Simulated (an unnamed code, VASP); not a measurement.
LaP at 7 levels of theory: results, times and hardware

The system is a slab of composition LaP. A run at the HSE06 level (2 atoms, 6×6×1 k mesh) needed 44 s in the unnamed code, on one NVIDIA H100 GPU and 2 threads of an AMD EPYC 7R13 (Zen 3).

Cell: 2 atoms, edges of 4.820, 4.820 and 24.600 Å, angles of 90°, 90° and 120°. Single points with forces, stress and bands on a path, run with the unnamed code. Settings: a 6×6×1 k mesh; no spin polarisation.

Method  Basis        Gap (eV)  Wall time  Hardware                                            Notes
PBE     PAW, 420 eV  1.20      3.5 s      2 threads, Arm Neoverse V2
r²SCAN  PAW, 500 eV  1.58      8.6 s      2 threads, AMD EPYC 7R13 (Zen 3)
HF      PAW, 420 eV  6.32      54 s       1 × NVIDIA H100 + 2 threads, AMD EPYC 7R13 (Zen 3)  also fields on a grid
HSE06   PAW, 420 eV  1.94      44 s       1 × NVIDIA H100 + 2 threads, AMD EPYC 7R13 (Zen 3)
PBE0    PAW, 420 eV  2.65      34 s       1 × NVIDIA H100 + 2 threads, AMD EPYC 7R13 (Zen 3)

No ratio to PBE is drawn for r²SCAN, HSE06 or PBE0, since the runs differ in hardware or settings. From PBE to HSE06 the gap goes from 1.20 to 1.94 eV.

Another structure of this composition, at the start: 2 atoms, edges of 4.815, 4.815 and 24.600 Å, angles of 90°, 90° and 120°. Relaxations of the atoms and part of the cell, computed with the unnamed code. Settings: a 6×6×1 k mesh; no spin polarisation. Each run used one NVIDIA H100 GPU and 2 threads of an AMD EPYC 7R13 (Zen 3).

Method  Basis        Gap (eV)  Wall time
PBEsol  PAW, 420 eV  1.22      8.2 s
r²SCAN  PAW, 500 eV  1.58      5.5 s

No cost ratio is given, since the runs differ in settings.

Cell: 2 atoms, edges of 4.820, 4.820 and 24.600 Å, angles of 90°, 90° and 120°. Single points with forces and stress, computed with VASP 6.6.1. Settings: a 6×6×1 k mesh; no spin polarisation.

Method   Basis                Gap (eV)  Hardware                                 Notes
PBE      PAW (La, P), 400 eV  1.21      1 MPI rank, Intel Xeon (Emerald Rapids)  also fields on a grid
r²SCAN   PAW (La, P), 440 eV  1.60      1 MPI rank, Intel Xeon
r²SCANh  PAW (La, P), 440 eV  2.11      1 MPI rank, AMD EPYC (Zen 5)

The starting cell is the same as just above. Relaxation of the atoms and part of the cell, run with the unnamed code. Settings: plane waves to 420 eV with PAW; a 6×6×1 k mesh; no spin polarisation. HSE06 took 76 s on one NVIDIA H100 GPU and 2 threads of an AMD EPYC 7R13 (Zen 3). Result: gap 1.92 eV.

Each step of the r²SCANh run was launched with:
    mpirun -np 1 vasp_std > vasp.out

Each time is the wall time of a single run on a host shared with other jobs, which makes it rough. Other jobs may have used the GPU too. The unnamed code was a development build of December 2026, and later builds may differ in speed. Gaps lie between the cell's highest filled and lowest empty level on the k mesh. The results hold for the settings shown, and need not be converged.
